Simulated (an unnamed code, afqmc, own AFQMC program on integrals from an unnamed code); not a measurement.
CH4Cl2OSeSi: results and run times by method

CH4Cl2OSeSi has 10 atoms, and is taken here as neutral and with spin multiplicity 3, which need not be its ground state. A run at the CCSD(T)/def2-TZVPP level (292 basis functions) finished in 27 s in the unnamed code, on one NVIDIA H100 GPU and 1 thread of an AMD EPYC 7R13 (Zen 3).

Neighbour distances include: Si–Se 2.26 Å, Si–Cl 2.04 to 2.06 Å, Si–O 1.64 Å, C–O 1.41 Å. The geometry need not be a minimum. Single points, computed with the unnamed code. Settings: unrestricted. Hardware for each run: one NVIDIA H100 GPU and 1 thread of an AMD EPYC 7R13 (Zen 3).

Method   Basis                       Energy (hartree)  Correlation energy (hartree)  Wall time  Notes
PBE      def2-TZVP (245 functions)   −3726.24374       –                             7.5 s
r²SCAN   def2-TZVP (245 functions)   −3727.10655       –                             8.0 s
B3LYP    def2-TZVP (245 functions)   −3727.34043       –                             4.3 s
PBE0     def2-TZVP (245 functions)   −3726.42398       –                             4.0 s
ωB97M-V  def2-TZVP (245 functions)   −3727.01476       –                             11 s
B2PLYP   def2-TZVP (245 functions)   −3726.36830       –                             6.0 s      31 frozen orbitals
MP2      def2-QZVPP (533 functions)  −3724.14133       −1.12974                      14 s       31 frozen orbitals
CCSD(T)  def2-TZVPP (292 functions)  −3724.07080       −1.14867                      27 s       31 frozen orbitals

No ratio to PBE/def2-TZVP is drawn for the higher levels, because of different settings or searches for a lower state. A busy host probably lengthened these runs.

The geometry is the same as above. Single point, run with afqmc (an in-house AFQMC program). Settings: def2-SVP (134 functions); unrestricted; 38 correlated electrons; integrals made beforehand. AFQMC/CISD (phaseless, with the CISD trial state; statistical error 0.99 millihartree) result: energy −3722.92043 hartree.

A busy host probably lengthened the run of AFQMC/CISD.

The CCSD(T)/def2-TZVPP run was launched with:
    dft run in.yaml --threads 1 --pin off --events-out ev --progress --plain --max-ram 16896MiB --backend cuda --devices 0, --max-vram 18GiB

Each time is the wall time of a single run on a host shared with other jobs, which makes it rough. Other jobs may have used the GPU too. The times of the unnamed code are those of a development build of December 2026. Unless noted, its times include a search for a lower state from other starts. Results belong to these settings; their convergence is not shown here.
